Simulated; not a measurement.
# How long does PBE0 take for BH2Cl?

BH2Cl has 4 atoms, and is taken here as neutral and with spin multiplicity 1. A geometry optimisation at the PBE0-D4/def2-SVP level (42 basis functions) needed 10 s, on 1 thread of an Arm Neoverse V1.

Neighbour distances at the start: Cl–H 1.34 Å, B–H 1.24 Å. No bond of normal length joins BH and HCl, which come within 2.38 Å. Geometry optimisation, run with an electronic-structure code. Settings: def2-SVP (42 functions). PBE0-D4 took 10 s on 1 thread of an Arm Neoverse V1. Result: energy −485.91000 hartree, dipole 0.41 D.

Neighbour distances at the start: Cl–H 1.35 Å, B–H 1.25 Å. No bond of normal length joins BH and HCl, which come within 2.38 Å. Geometry optimisation, run with an electronic-structure code. Settings: 6-31G* (38 functions). PBE took 7.5 s on 1 thread of an Arm Neoverse V2. Result: energy −486.00725 hartree, dipole 0.57 D.

The PBE0-D4/def2-SVP run was launched with `dft run input.yaml --threads 1 --pin off --max-ram 2048MiB --backend cpu --events-out ev --progress --plain --runs-dir out`.

Times are wall-clock times, each measured once on a shared host, where other jobs can slow it. The times of the program are those of a development build of December 2026. Unless noted, its times include a search for a lower state from other starts. Results belong to these settings; their convergence is not shown here.
